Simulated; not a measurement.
# The cost of calculations on Ca32F63

The system is a supercell of composition Ca32F63 with a charge of −1 per cell. A run at the HSE06 level (95 atoms, 1×1×1 shifted k mesh) finished in 52 s, on one NVIDIA GB300 GPU and 8 threads of an Arm Neoverse V2. Every run below took under a minute.

Cell: 95 atoms, edges of 10.843 Å, angles of 90°, 13.42 Å³ per atom. Single point with forces, populations and analysis of states, computed with an electronic-structure code. Settings: plane waves to 420 eV with PAW; a 1×1×1 shifted k mesh; no spin polarisation; symmetry off. HSE06 took 52 s on one NVIDIA GB300 GPU and 8 threads of an Arm Neoverse V2. Result: gap 2.05 eV, largest force 0.146 eV/Å.

Starting cell: 95 atoms, edges of 10.843 Å, angles of 90°, 13.42 Å³ per atom. Its atoms' positions may differ from those above. Relaxation of the atoms, computed with an electronic-structure code. Further output: populations. Settings: plane waves to 420 eV with PAW; a 1×1×1 shifted k mesh; no spin polarisation; symmetry off. PBEsol took 6.1 s on one NVIDIA GB300 GPU and 8 threads of an Arm Neoverse V2. Result: gap 1.30 eV.

The HSE06 run was launched with `dft run in.yaml --threads 8 --pin off --max-ram 118750MiB --runs-dir r --events-out ev --progress --plain --backend cuda --devices 0,`.

Times are wall-clock times, each measured once on a shared host, where other jobs can slow it. Other jobs may have used the GPU too. The program was a development build of December 2026, and later builds may differ in speed. Gaps lie between the cell's highest filled and lowest empty level on the k mesh. Results belong to these settings; their convergence is not shown here.
